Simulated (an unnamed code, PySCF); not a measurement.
# Timings for C5H3F2P: CCSD(T) and more

C5H3F2P (SMILES Fc1cccc(F)p1) has 11 atoms, and is taken here as neutral and with spin multiplicity 1. A run at the CCSD(T)/def2-SVP level (131 basis functions) finished in 19 s in the unnamed code, on 2 threads of an Intel Xeon 6975P-C (Granite Rapids).

Neighbour distances: C–P 1.74 Å, C–F 1.35 Å, C–C 1.38 Å, C–H 1.08 Å. TDDFT calculations with polarisability, run with PySCF 2.14.0 (with in-house routines). Settings: density fitting. Each run used 1 thread of an Arm Neoverse V2.

| Method | Basis | Lowest singlet excitation (eV) | HOMO–LUMO gap (eV) | Notes |
| --- | --- | --- | --- | --- |
| revPBE | pcSseg-1 (158 functions) | 4.43 | 3.82 | 6 singlets and 2 triplets; Tamm–Dancoff |
| PBE0 | def2-SVPD (194 functions) | 4.69 | 5.54 | 6 singlets and 2 triplets |

Another geometry was used too. Neighbour distances: C–P 1.77 Å, C–F 1.35 Å, C–C 1.40 Å, C–H 1.10 Å. Single points, run with the unnamed code. Each one ran with 2 threads of an Intel Xeon 6975P-C (Granite Rapids).

| Method | Basis | Energy (hartree) | Correlation energy (hartree) | Wall time | Notes |
| --- | --- | --- | --- | --- | --- |
| MP2 | def2-TZVPP (301 functions) | −732.24221 | −1.41574 | 15 s | 12 frozen orbitals |
| CCSD(T) | def2-SVP (131 functions) | −731.44832 | −1.20305 | 19 s | 12 frozen orbitals |

No ratio is drawn from the two times, since the runs differ in settings.

Neighbour distances: C–P 1.74 Å, C–F 1.35 Å, C–C 1.38 Å, C–H 1.08 Å. Single point, computed with the unnamed code. Settings: def2-SVP (131 functions); no search from other starts. r²SCAN-D4 took 2.0 s on 2 threads of an Intel Xeon 6975P-C (Granite Rapids). Result: energy −732.72803 hartree, HOMO–LUMO gap 4.15 eV.

The CCSD(T)/def2-SVP run was launched with `dft run input.yaml --threads 2 --pin off --max-ram 5220MiB --events-out events.jsonl --progress --plain --runs-dir runs`.

Each time is the wall time of a single run on a host shared with other jobs, which makes it rough. The times of the unnamed code are those of a development build of December 2026. Unless noted, its times include a search for a lower state from other starts. The results hold for the settings shown, and need not be converged.
